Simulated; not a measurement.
The cost of calculations on HfSiH3OI3

HfSiH3OI3 has 9 atoms, and is taken here as neutral and with spin multiplicity 1. A run at the CCSD(T)/def2-TZVPP level needed 17 s, on one NVIDIA H100 GPU and 2 threads of an AMD EPYC 7R13 (Zen 3). Every run below took under a minute.

Neighbour distances: Hf–I 2.70 Å, Hf–O 1.90 Å, Si–O 1.68 Å, Si–H 1.49 Å. Single points, run with an electronic-structure code. Settings: def2-TZVPP; core potential.

Method     Energy (hartree)  Dipole (D)  Wall time  Hardware                                            Notes
LDA        −1304.97157       2.00        1.6 s      8 threads, Intel Xeon 6975P-C (Granite Rapids)      also forces
PBE-D4     −1307.80064       1.92        2.1 s      8 threads, Intel Xeon 6975P-C (Granite Rapids)      also forces
B97M-V     −1307.90828       1.67        6.8 s      8 threads, Intel Xeon 6975P-C (Granite Rapids)      also forces
r²SCAN-D4  −1308.36011       1.95        3.7 s      8 threads, Intel Xeon 6975P-C (Granite Rapids)      also forces
B3LYP-D4   −1308.38773       1.96        6.2 s      8 threads, Intel Xeon 6975P-C (Granite Rapids)      also forces
PBE0-D4    −1307.87607       1.96        5.4 s      8 threads, Intel Xeon 6975P-C (Granite Rapids)      also forces
ωB97M-V    −1307.86652       2.05        11 s       8 threads, Intel Xeon 6975P-C (Granite Rapids)      also forces
PBE-QIDH   −1307.24407       –           6.5 s      8 threads, Intel Xeon 6975P-C (Granite Rapids)
MP2        −1305.57802       –           4.6 s      8 threads, Intel Xeon 6975P-C (Granite Rapids)
CCSD(T)    −1305.55515       –           17 s       1 × NVIDIA H100 + 2 threads, AMD EPYC 7R13 (Zen 3)

On like hardware and at like settings, r²SCAN-D4 took about 1.7 times as long as PBE-D4, and ωB97M-V about 5.1 times. No ratio to PBE-D4 is drawn for PBE-QIDH, MP2 or CCSD(T), since the runs differ in hardware or settings.

The MP2 run was launched with:
    dft run input.yaml --threads 8 --pin off --max-ram 18432MiB --backend cpu --events-out ev --progress --plain --runs-dir out

Each time is the wall time of a single run on a host shared with other jobs, which makes it rough. Other jobs may have used the GPU too. The times of the program are those of a development build of December 2026. Unless noted, its times include a search for a lower state from other starts. The results hold for the settings shown, and need not be converged.
